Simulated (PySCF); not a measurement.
# How long does PBE0 take for C3H6CsO2?

C3H6CsO2 has 12 atoms, and is taken here with a charge of +1 and with spin multiplicity 1. A run at the PBE0-D3(BJ)/def2-TZVP level (220 basis functions) needed 12 s in PySCF, on 1 thread of an Arm Neoverse V2. Every run below took under a minute.

Neighbour distances include: Cs–O 3.16 to 3.18 Å, Cs–C 3.40 to 3.84 Å, C–O 1.40 to 1.42 Å, C–C 1.55 Å. Single points, computed with PySCF 2.14.0 (with in-house routines). Settings: def2-TZVP (220 functions); density fitting; core potential. Hardware for each run: 1 thread of an Arm Neoverse V2.

| Method | Energy (hartree) | HOMO–LUMO gap (eV) | Wall time |
| --- | --- | --- | --- |
| BHandHLYP | −288.26476 | 9.43 | 12 s |
| LC-ωPBE | −288.33808 | 11.68 | 22 s |
| PBE0-D3(BJ) | −288.17876 | 7.46 | 12 s |

Each time is the wall time of a single run on a shared host, where other jobs can slow it. The results hold for the settings shown, and need not be converged.
